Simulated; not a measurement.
Timings for Si3H7OF: HF and r²SCAN

Si3H7OF has 12 atoms, and is taken here as neutral and with spin multiplicity 1. A run at the r²SCAN-D4/def2-SVP level (117 basis functions) needed 1.9 s, on 2 threads of an Intel Xeon 6975P-C (Granite Rapids). Every run below took under ten seconds.

Neighbour distances: Si–Si 2.23 Å, Si–F 1.61 Å, Si–O 1.60 to 1.64 Å, Si–H 1.45 to 1.50 Å. No bond of normal length joins Si3H5OF, H and H, which come within 0.80 Å. Single points, computed with an electronic-structure code. Hardware for each run: 2 threads of an Intel Xeon 6975P-C (Granite Rapids).

Method     Basis                     Energy (hartree)  HOMO–LUMO gap (eV)  Wall time  Notes
r²SCAN-D4  def2-SVP (117 functions)  −1047.19327       2.11                1.9 s      no search from other starts
HF         STO-3G (44 functions)     −1032.65244       –                   0.16 s

No ratio is drawn from the two times, since the runs differ in settings.

The r²SCAN-D4/def2-SVP run was launched with:
    dft run input.yaml --threads 2 --pin off --max-ram 4350MiB --events-out events.jsonl --progress --plain --runs-dir runs

Times are wall-clock times, each measured once on a shared host, where other jobs can slow it. The times of the program are those of a development build of December 2026. Unless noted, its times include a search for a lower state from other starts. Results belong to these settings; their convergence is not shown here.
